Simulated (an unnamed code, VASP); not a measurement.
Cu3Al: results and run times by method

The system is a crystal of composition Cu3Al. A run at the HSE06 level (4 atoms, 5×5×5 k mesh) took 26 s in the unnamed code, on 2 threads of an Arm Neoverse V1.

Cell: 4 atoms, space group Fm-3m, edges of 4.084 Å, angles of 60°, 12.04 Å³ per atom. Single points with forces and stress, computed with the unnamed code. Settings: no spin polarisation.

Method  Basis              k mesh  Gap (eV)  Pressure (GPa)  Wall time  Hardware                                                Notes
LDA     all-electron LAPW  8×8×8   none      −6.2            21 s       2 threads, Intel Xeon Platinum 8259CL (Cascade Lake)    also bands on a path
PBEsol  all-electron LAPW  8×8×8   none      −0.8            22 s       2 threads, Intel Xeon Platinum 8259CL (Cascade Lake)    also bands on a path
r²SCAN  PAW, 500 eV        8×8×8   none      0.4             2.5 s      2 threads, Intel Xeon Platinum 8488C (Sapphire Rapids)
HSE06   PAW, 420 eV        5×5×5   none      5.0             26 s       2 threads, Arm Neoverse V1                              also DOS
PBE0    PAW, 420 eV        5×5×5   none      4.6             29 s       2 threads, Arm Neoverse V1                              also DOS

No ratio to LDA is drawn for r²SCAN, HSE06 or PBE0, since the runs differ in hardware and settings.

The starting cell is the same as above. Relaxations of cell and atoms, computed with VASP 6.6.1. Settings: no spin polarisation.

Method  Basis                 k mesh    Relaxed volume (Å³/atom)  Gap (eV)
LDA     PAW (Al, Cu), 600 eV  12×12×12  11.62                     none
r²SCAN  PAW (Al, Cu), 660 eV  6×6×6     12.10                     none

The HSE06 run was launched with:
    dft run input.yaml --threads 2 --pin off --max-ram 5632MiB --backend cpu --events-out ev --progress --plain --runs-dir out

Times are wall-clock times, each measured once on a host shared with other jobs, which makes it rough. The unnamed code was a development build of December 2026, and later builds may differ in speed. The results hold for the settings shown, and need not be converged.
